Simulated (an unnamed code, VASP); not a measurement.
# Timings for Si12TeO23: HSE06 and more

The system is a supercell of composition Si12TeO23. A run at the HSE06 level (36 atoms, 1×1×1 shifted k mesh) needed 22 s in the unnamed code, on one NVIDIA H100 GPU and 4 threads of an AMD EPYC 7R13 (Zen 3).

Cell: 36 atoms, edges of 9.902, 9.902 and 5.443 Å, angles of 90°, 90° and 120°, 12.84 Å³ per atom. Single points with forces, populations and analysis of states, run with the unnamed code. Settings: a 1×1×1 shifted k mesh; no spin polarisation; symmetry off.

| Method | Basis | Gap (eV) | Largest force (eV/Å) | Wall time | Hardware |
| --- | --- | --- | --- | --- | --- |
| r²SCAN | PAW, 500 eV | 4.75 | 0.294 | 17 s | 4 threads, AMD EPYC 7R13 (Zen 3) |
| HSE06 | PAW, 420 eV | 5.50 | 0.391 | 22 s | 1 × NVIDIA H100 + 4 threads, AMD EPYC 7R13 (Zen 3) |

No ratio is drawn from the two times, since the runs differ in hardware and settings.

Another structure of this composition: 36 atoms, edges of 8.780, 8.780 and 8.558 Å, angles of 90°, 90° and 120°, 15.87 Å³ per atom. Single points with forces and stress, run with VASP 6.6.1. Settings: plane waves to 520 eV with PAW (O, Si, Te); a 3×3×2 k mesh; no spin polarisation.

| Method | Gap (eV) | Pressure (GPa) | Largest force (eV/Å) | Notes |
| --- | --- | --- | --- | --- |
| PBE | 2.72 | 3.2 | 0.034 |  |
| r²SCAN | 3.20 | −0.8 | 0.392 | also field gradients |

The gap is 0.48 eV wider with r²SCAN than with PBE.

The HSE06 run was launched with `dft run in.yaml --threads 4 --pin off --max-ram 61750MiB --runs-dir r --events-out ev --progress --plain --backend cuda --devices 0, --max-vram 37GiB`.

Each time is the wall time of a single run on a host shared with other jobs, which makes it rough. Other jobs may have used the GPU too. The times of the unnamed code are those of a development build of December 2026. Gaps lie between the cell's highest filled and lowest empty level on the k mesh. The 1×1×1 mesh is coarse, and a denser one would cost more. Results belong to these settings; their convergence is not shown here.
